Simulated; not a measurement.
# GeNHS: results and run times by method

GeNHS (SMILES [NH]1[S+]=[Ge-]1) has 4 atoms, and is taken here as neutral and with spin multiplicity 3, which need not be its ground state. A run at the PBE0/def2-TZVPD level (146 basis functions) took 9.9 s, on 2 threads of an Arm Neoverse V1. Every run below took under a minute.

Neighbour distances: Ge–S 2.17 Å, Ge–N 1.91 Å, N–S 1.83 Å, N–H 1.02 Å. Single point, run with an electronic-structure code. Settings: def2-TZVPD (146 functions); unrestricted. PBE0 took 9.9 s on 2 threads of an Arm Neoverse V1. Result: energy −2530.02575 hartree.

Another geometry was used too. Neighbour distances: Ge–S 2.17 Å, Ge–N 1.85 Å, N–S 1.81 Å, N–H 1.01 Å. Single point, computed with an electronic-structure code. Settings: def2-SVP (69 functions); unrestricted; no search from other starts. r²SCAN-D4 took 2.4 s on 2 threads of an Arm Neoverse V1. Result: energy −2529.96366 hartree.

The PBE0/def2-TZVPD run was launched with `dft run input.yaml --threads 2 --pin off --max-ram 4350MiB --events-out events.jsonl --progress --plain --runs-dir runs`.

Each time is the wall time of a single run on a host shared with other jobs, which makes it rough. The program was a development build of December 2026, and later builds may differ in speed. Unless noted, its times include a search for a lower state from other starts. The results hold for the settings shown, and need not be converged.
